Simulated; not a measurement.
# The cost of calculations on SiSbH5O

SiSbH5O (SMILES [OH][SbH][SiH3]) has 8 atoms, and is taken here as neutral and with spin multiplicity 1. A run at the CCSD(T)/def2-TZVPP level (193 basis functions) finished in 97 s, on 2 threads of an Arm Neoverse V1. Every run below took under five minutes.

Neighbour distances include: Si–Sb 2.58 Å, Sb–O 1.98 Å, Sb–H 1.72 Å, Si–H 1.48 to 1.49 Å. Single points, run with an electronic-structure code. Settings: core potential. Each run used 2 threads of an Arm Neoverse V1.

| Method | Basis | Energy (hartree) | Correlation energy (hartree) | HOMO–LUMO gap (eV) | Dipole (D) | Wall time | Notes |
| --- | --- | --- | --- | --- | --- | --- | --- |
| LDA | def2-TZVPP (193 functions) | −605.91381 | – | 3.84 | – | 1.7 s |  |
| BLYP-D4 | def2-TZVPP (193 functions) | −607.96402 | – | 3.86 | – | 2.6 s |  |
| B97M-V | def2-TZVPP (193 functions) | −607.92288 | – | 4.28 | – | 11 s |  |
| r²SCAN-D4 | def2-TZVPP (193 functions) | −608.05076 | – | 4.36 | 1.52 | 6.5 s | also forces |
| HSE06-D4 | def2-TZVPP (193 functions) | −607.81262 | – | 4.95 | – | 3.9 s |  |
| PBE0-D4 | def2-TZVPP (193 functions) | −607.82518 | – | 5.70 | – | 3.5 s |  |
| r²SCAN0-D4 | def2-TZVPP (193 functions) | −608.00238 | – | 5.99 | – | 7.0 s |  |
| PBE-QIDH | def2-TZVPP (193 functions) | −607.52362 | – | – | – | 6.5 s | 10 frozen orbitals |
| MP2 | def2-QZVPP (359 functions) | −607.02342 | −0.99693 | – | – | 22 s | 10 frozen orbitals |
| RPA@PBE | def2-TZVPP (193 functions) | −607.10028 | −1.14077 | – | – | 8.5 s | 10 frozen orbitals |
| CCSD(T) | def2-TZVPP (193 functions) | −606.78471 | −0.77402 | – | – | 97 s | 10 frozen orbitals |

With matching settings and hardware, PBE-QIDH/def2-TZVPP took about 3.9 times as long as LDA/def2-TZVPP, RPA@PBE/def2-TZVPP about 5.1 times and CCSD(T)/def2-TZVPP about 58 times. No ratio to LDA/def2-TZVPP is drawn for r²SCAN-D4/def2-TZVPP or MP2/def2-QZVPP, since the runs differ in settings.

The CCSD(T)/def2-TZVPP run was launched with `dft run in.yaml --threads 2 --pin off --events-out ev --progress --plain --max-ram 4352MiB`.

Each time is the wall time of a single run on a shared host, where other jobs can slow it. The times of the program are those of a development build of December 2026. Unless noted, its times include a search for a lower state from other starts. The results hold for the settings shown, and need not be converged.
